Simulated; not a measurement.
# The cost of calculations on GeN2

GeN2 has 3 atoms, and is taken here with a charge of +1 and with spin multiplicity 4, which need not be its ground state. A run at the CCSDT(Q)/cc-pVDZ level (55 basis functions) finished in 54 s, on 1 thread of an Arm Neoverse V1.

Neighbour distances: Ge–N 1.96 Å, N–N 1.12 Å. Single points, computed with an electronic-structure code.

| Method | Basis | Energy (hartree) | Correlation energy (hartree) | Wall time | Hardware | Notes |
| --- | --- | --- | --- | --- | --- | --- |
| PBE | cc-pVDZ (55 functions) | −2185.57473 | – | 1.8 s | 1 thread, Arm Neoverse V1 | unrestricted |
| B97M-V | cc-pVDZ (55 functions) | −2185.58458 | – | 7.0 s | 1 thread, Arm Neoverse V1 | unrestricted |
| r²SCAN | cc-pVDZ (55 functions) | −2185.93958 | – | 4.8 s | 1 thread, Arm Neoverse V1 | unrestricted; also forces |
| HF | cc-pVDZ (55 functions) | −2183.85451 | – | 3.0 s | 1 thread, Arm Neoverse V1 | unrestricted |
| B3LYP | cc-pVDZ (55 functions) | −2186.03602 | – | 2.3 s | 1 thread, Arm Neoverse V1 | unrestricted |
| HSE06 | cc-pVDZ (55 functions) | −2185.61348 | – | 2.6 s | 1 thread, Arm Neoverse V1 | unrestricted |
| PBE0 | cc-pVDZ (55 functions) | −2185.61666 | – | 2.8 s | 1 thread, Arm Neoverse V1 | unrestricted; also forces |
| B2PLYP | cc-pVDZ (55 functions) | −2185.49715 | – | 3.4 s | 1 thread, Arm Neoverse V1 | 16 frozen orbitals; unrestricted |
| RPA@PBE | cc-pVDZ (55 functions) | −2184.33248 | −0.56230 | 4.0 s | 1 thread, Arm Neoverse V1 | 16 frozen orbitals; unrestricted |
| CCSD(T) | cc-pVDZ (55 functions) | −2184.21104 | −0.35653 | 19 s | 1 thread, Arm Neoverse V1 | 16 frozen orbitals; unrestricted; also forces |
| CCSD(T) | def2-TZVPP (110 functions) | −2184.34611 | −0.43101 | 21 s | 1 × NVIDIA H100 + 2 threads, AMD EPYC 7R13 (Zen 3) | 16 frozen orbitals; restricted open-shell |
| CCSDT(Q) | cc-pVDZ (55 functions) | −2184.21426 | −0.35974 | 54 s | 1 thread, Arm Neoverse V1 | 16 frozen orbitals; unrestricted |

No ratio to PBE/cc-pVDZ is drawn for the higher levels, because of different hardware or settings or searches for a lower state. CCSDT(Q)/cc-pVDZ lies 3.22 millihartree below CCSD(T)/cc-pVDZ. A busy host probably lengthened the run of CCSD(T)/def2-TZVPP.

The CCSDT(Q)/cc-pVDZ run was launched with `dft run in.yaml --threads 1 --pin off --events-out ev --progress --plain --max-ram 2393MiB`.

Each time is the wall time of a single run on a host shared with other jobs, which makes it rough. Other jobs may have used the GPU too. The times of the program are those of a development build of December 2026. Unless noted, its times include a search for a lower state from other starts. Results belong to these settings; their convergence is not shown here.
